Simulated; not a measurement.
# The cost of calculations on CH4Cl2Ge

CH4Cl2Ge (SMILES Cl[CH](Cl)[GeH3]) has 8 atoms, and is taken here as neutral and with spin multiplicity 1. A run at the CCSD(T)/def2-SVP level (102 basis functions) needed 3.9 s, on 2 threads of an Intel Xeon 6975P-C (Granite Rapids).

Neighbour distances: Ge–C 1.99 Å, C–Cl 1.80 Å, Ge–H 1.53 to 1.54 Å, C–H 1.10 Å. Single points, run with an electronic-structure code. Hardware for each run: 2 threads of an Intel Xeon 6975P-C (Granite Rapids).
- MP2 (def2-TZVPP, 219 functions; 20 frozen orbitals): 3.3 s; energy −3035.39725 hartree, correlation energy −0.81654 hartree
- CCSD(T) (def2-SVP, 102 functions; 20 frozen orbitals): 3.9 s; energy −3034.65847 hartree, correlation energy −0.70574 hartree

No ratio is drawn from the two times, since the runs differ in settings.

Neighbour distances at the start: Ge–C 1.99 Å, C–Cl 1.80 Å, Ge–H 1.54 to 1.55 Å, C–H 1.11 Å. Geometry optimisation, computed with an electronic-structure code. Settings: def2-SVP (102 functions). ωB97X-V took 43 s on 1 thread of an Intel Xeon 6975P-C (Granite Rapids). Result: energy −3036.97947 hartree, dipole 1.72 D.

Another geometry was used too. Neighbour distances: Ge–C 1.98 Å, C–Cl 1.77 Å, Ge–H 1.49 Å, C–H 1.09 Å. Single point, computed with an electronic-structure code. Settings: def2-SVP (102 functions); no search from other starts. r²SCAN-D4 took 0.84 s on 2 threads of an Intel Xeon 6975P-C (Granite Rapids). Result: energy −3037.22567 hartree, HOMO–LUMO gap 6.24 eV.

The CCSD(T)/def2-SVP run was launched with `dft run input.yaml --threads 2 --pin off --max-ram 4350MiB --events-out events.jsonl --progress --plain --runs-dir runs`.

Times are wall-clock times, each measured once on a host shared with other jobs, which makes it rough. The program was a development build of December 2026, and later builds may differ in speed. Unless noted, its times include a search for a lower state from other starts. Results belong to these settings; their convergence is not shown here.
